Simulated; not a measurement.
The cost of calculations on Al5As5

Al5As5 has 10 atoms, and is taken here with a charge of +1 and with spin multiplicity 2. A run at the RPA@PBE0/STO-3G level (135 basis functions) finished in 9.5 s, on 4 threads of an Arm Neoverse V1.

Neighbour distances: As–As 2.48 to 2.62 Å, Al–As 2.48 to 2.93 Å, Al–Al 2.61 to 3.01 Å. Single points, run with an electronic-structure code. Settings: unrestricted; no search from other starts. Hardware for each run: 4 threads of an Arm Neoverse V1.

Method     Basis                     Energy (hartree)  Correlation energy (hartree)  Wall time  Notes
PBE-D4     def2-SVP (250 functions)  −12387.48756      –                             18 s       started from an earlier run
r²SCAN-D4  def2-SVP (250 functions)  −12389.62712      –                             64 s       started from an earlier run
HF         6-31G (200 functions)     −12378.51702      –                             37 s
B3LYP-D4   6-31G (200 functions)     −12389.86698      –                             32 s
BHLYP-D4   def2-SVP (250 functions)  −12389.67400      –                             55 s       started from an earlier run
PBE0-D4    def2-SVP (250 functions)  −12387.88350      –                             45 s       started from an earlier run
MP2        def2-SVP (250 functions)  −12380.19981      −1.51400                      71 s       70 frozen orbitals; started from an earlier run
RPA@PBE0   STO-3G (135 functions)    −12242.03476      −0.57084                      9.5 s      70 frozen orbitals

With matching settings and hardware, B3LYP-D4/6-31G took about 0.85 times as long as HF/6-31G. A ratio under one can come from fewer iterations or a quieter host. No ratio to HF/6-31G is drawn for the other higher levels, since the runs differ in settings.

The RPA@PBE0/STO-3G run was launched with:
    dft run in.yaml --threads 4 --pin off --events-out ev --progress --plain --max-ram 6963MiB

Times are wall-clock times, each measured once on a host shared with other jobs, which makes it rough. The program was a development build of December 2026, and later builds may differ in speed. The results hold for the settings shown, and need not be converged.
